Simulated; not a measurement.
Timings for HfMo14: LDA, r²SCAN and more

The system is a supercell of composition HfMo14. A run at the r²SCAN level (15 atoms, 3×3×3 k mesh) finished in 6.4 s, on 8 threads of an AMD EPYC 9R45 (Zen 5).

Cell: 15 atoms, edges of 6.323 Å, angles of 90°, 16.85 Å³ per atom. Single points with forces, run with an electronic-structure code. Settings: a 3×3×3 k mesh; no spin polarisation. Each run used 8 threads of an AMD EPYC 9R45 (Zen 5).

Method  Basis                         Gap (eV)  Largest force (eV/Å)  Wall time
LDA     PAW (an earlier set), 420 eV  none      0.138                 2.9 s
PBEsol  PAW (an earlier set), 420 eV  none      0.094                 2.9 s
r²SCAN  PAW (an earlier set), 500 eV  none      0.091                 6.4 s

No ratio to LDA is drawn for r²SCAN, since the runs differ in settings.

The r²SCAN run was launched with:
    dft run input.yaml --threads 8 --pin off --max-ram 18841MiB --backend cpu --events-out ev --progress --plain --runs-dir out

Each time is the wall time of a single run on a host shared with other jobs, which makes it rough. The times of the program are those of a development build of December 2026. Results belong to these settings; their convergence is not shown here.
